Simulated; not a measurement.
# Si2PH2F at 3 levels of theory: results, times and hardware

Si2PH2F (SMILES F[SiH]1[SiH]=P1) has 6 atoms, and is taken here as neutral and with spin multiplicity 1. A run at the CCSD(T)/def2-TZVP level (154 basis functions) took 32 s, on 1 thread of an Intel Xeon at 2.7 GHz.

Neighbour distances: Si–P 2.18 to 2.21 Å, Si–Si 2.31 Å, Si–F 1.63 Å, Si–H 1.46 to 1.47 Å. Single points, run with an electronic-structure code. Each run used 1 thread of an Intel Xeon at 2.7 GHz.

| Method | Basis | Energy (hartree) | HOMO–LUMO gap (eV) | Wall time | Notes |
| --- | --- | --- | --- | --- | --- |
| r²SCAN-D4 | def2-SVP (78 functions) | −1020.90259 | 2.75 | 1.6 s | no search from other starts |
| HF | STO-3G (34 functions) | −1007.19773 | – | 0.22 s |  |

No ratio is drawn from the two times, since the runs differ in settings.

Another geometry was used too. Neighbour distances: Si–P 2.10 to 2.24 Å, Si–Si 2.20 Å, Si–F 1.64 Å, Si–H 1.48 to 1.49 Å. Single point, computed with an electronic-structure code. Settings: def2-TZVP (154 functions). CCSD(T) (16 frozen orbitals) took 32 s on 1 thread of an Intel Xeon at 2.7 GHz. Result: energy −1019.96602 hartree, correlation energy −0.67392 hartree.

The CCSD(T)/def2-TZVP run was launched with `dft run input.yaml --threads 1 --pin off --max-ram 2610MiB --events-out events.jsonl --progress --plain --runs-dir runs`.

Each time is the wall time of a single run on a host shared with other jobs, which makes it rough. The times of the program are those of a development build of December 2026. Unless noted, its times include a search for a lower state from other starts. The results hold for the settings shown, and need not be converged.
